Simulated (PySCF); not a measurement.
# Timings for C5H8FO2: BHandHLYP and ωB97X

C5H8FO2 (SMILES CC([O-])(F)C=CCO) has 16 atoms, and is taken here with a charge of −1 and with spin multiplicity 1. A run at the ωB97X-D3(BJ)/ma-def2-SVP level (184 basis functions) finished in 12 s in PySCF, on 1 thread of an Arm Neoverse V1. Every run below took under a minute.

Neighbour distances include: C–F 1.53 Å, C–O 1.29 to 1.38 Å, C–C 1.34 to 1.54 Å, O–H 1.03 Å. Single points, computed with PySCF 2.14.0 (with in-house routines). Settings: density fitting. Hardware for each run: 1 thread of an Arm Neoverse V1.

| Method | Basis | Energy (hartree) | HOMO–LUMO gap (eV) | Wall time |
| --- | --- | --- | --- | --- |
| BHandHLYP | 6-31G (88 functions) | −445.26393 | 8.59 | 4.7 s |
| ωB97X-D3(BJ) | ma-def2-SVP (184 functions) | −445.48917 | 8.99 | 12 s |

No ratio is drawn from the two times, since the runs differ in settings.

Each time is the wall time of a single run on a host shared with other jobs, which makes it rough. The results hold for the settings shown, and need not be converged.
